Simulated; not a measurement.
# Timings for C10H14O6W: PBE, B2PLYP and more

C10H14O6W has 31 atoms, and is taken here with a charge of +1 and with spin multiplicity 2. A run at the B2PLYP/def2-TZVP level (620 basis functions) needed 13 s, on one NVIDIA H100 GPU and 2 threads of an AMD EPYC 7R13 (Zen 3), building on an earlier run. Every run below took under a minute.

Neighbour distances: W–O 1.73 to 2.24 Å, C–O 1.27 to 1.30 Å, C–C 1.40 to 1.51 Å, C–H 1.10 to 1.11 Å. Single points, run with an electronic-structure code. Settings: def2-TZVP (620 functions); unrestricted; no search from other starts; density fitting; core potential. Each run used one NVIDIA H100 GPU and 2 threads of an AMD EPYC 7R13 (Zen 3).

| Method | Energy (hartree) | Wall time | Notes |
| --- | --- | --- | --- |
| PBE-D4 | −907.33958 | 10 s | started from an earlier run |
| PBE0-D4 | −907.25901 | 14 s |  |
| B2PLYP | −907.41984 | 13 s | 16 frozen orbitals; started from an earlier run |

No ratio to PBE-D4 is drawn for PBE0-D4 or B2PLYP, because of different settings or a start from an earlier run.

The B2PLYP run was launched with `dft run in.yaml --threads 2 --pin off --events-out ev --progress --plain --max-ram 32768MiB --backend cuda --devices 0, --max-vram 18GiB`.

Times are wall-clock times, each measured once on a shared host, where other jobs can slow it. Other jobs may have used the GPU too. The times of the program are those of a development build of December 2026. The results hold for the settings shown, and need not be converged.
